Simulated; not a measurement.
# Timings for C5H4OS: r²SCAN, CCSD(T) and more

C5H4OS (SMILES S=c1cccco1) has 11 atoms, and is taken here as neutral and with spin multiplicity 1. A run at the CCSD(T)/def2-SVP level (122 basis functions) finished in 22 s, on 2 threads of an Intel Xeon at 2.7 GHz. Every run below took under a minute.

Neighbour distances: C–S 1.64 Å, C–O 1.34 to 1.39 Å, C–C 1.36 to 1.44 Å, C–H 1.09 Å. Single points, run with an electronic-structure code. Hardware for each run: 2 threads of an Intel Xeon at 2.7 GHz.

| Method | Basis | Energy (hartree) | Correlation energy (hartree) | Wall time | Notes |
| --- | --- | --- | --- | --- | --- |
| MP2 | def2-TZVPP (284 functions) | −665.30971 | −1.17860 | 15 s | 11 frozen orbitals |
| CCSD(T) | def2-SVP (122 functions) | −664.72322 | −1.03387 | 22 s | 11 frozen orbitals |

No cost ratio is given, since the runs differ in settings.

Another geometry was used too. Neighbour distances: C–S 1.64 Å, C–O 1.33 to 1.36 Å, C–C 1.35 to 1.43 Å, C–H 1.08 Å. Single point, computed with an electronic-structure code. Settings: def2-SVP (122 functions); no search from other starts. r²SCAN-D4 took 2.2 s on 2 threads of an Intel Xeon at 2.7 GHz. Result: energy −665.82402 hartree.

The CCSD(T)/def2-SVP run was launched with `dft run input.yaml --threads 2 --pin off --max-ram 4350MiB --events-out events.jsonl --progress --plain --runs-dir runs`.

Each time is the wall time of a single run on a host shared with other jobs, which makes it rough. The program was a development build of December 2026, and later builds may differ in speed. Unless noted, its times include a search for a lower state from other starts. The results hold for the settings shown, and need not be converged.
